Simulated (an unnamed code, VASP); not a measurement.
# BeCd2O3: results and run times by method

The system is a crystal of composition BeCd2O3. A relaxation of cell and atoms at the r²SCAN+rVV10 level (6 atoms, 12×12×4 k mesh) finished in 62 min in VASP, with 1 MPI rank on an AMD EPYC (Zen 5).

Starting cell: 6 atoms, space group P-3m1, edges of 3.028, 3.028 and 7.938 Å, angles of 90°, 90° and 120°, 10.50 Å³ per atom. Relaxation of cell and atoms, run with VASP 6.6.1. Settings: plane waves to 660 eV with PAW (Be, Cd, O); a 12×12×4 k mesh; no spin polarisation. r²SCAN+rVV10 took 62 min with 1 MPI rank on an AMD EPYC (Zen 5). Result: relaxed volume 10.61 Å³/atom, gap 0.94 eV.

The time of r²SCAN+rVV10 includes a first relaxation with PBE, which took 9.3 min.

Starting cell: 6 atoms, space group P-3m1, edges of 3.270, 3.270 and 8.005 Å, angles of 90°, 90° and 120°, 12.36 Å³ per atom. Relaxation of cell and atoms, run with the unnamed code. Settings: plane waves to 420 eV with PAW; a 9×9×4 k mesh; no spin polarisation. PBEsol result: relaxed volume 10.50 Å³/atom, gap 0.41 eV.

Each step of the r²SCAN+rVV10 run was launched with `mpirun -np 1 vasp_std > vasp.out`.

Each time is the wall time of a single run on a shared host, where other jobs can slow it. The unnamed code was a development build of December 2026. Gaps are read on the k mesh, which can miss the band edges. Results belong to these settings; their convergence is not shown here.
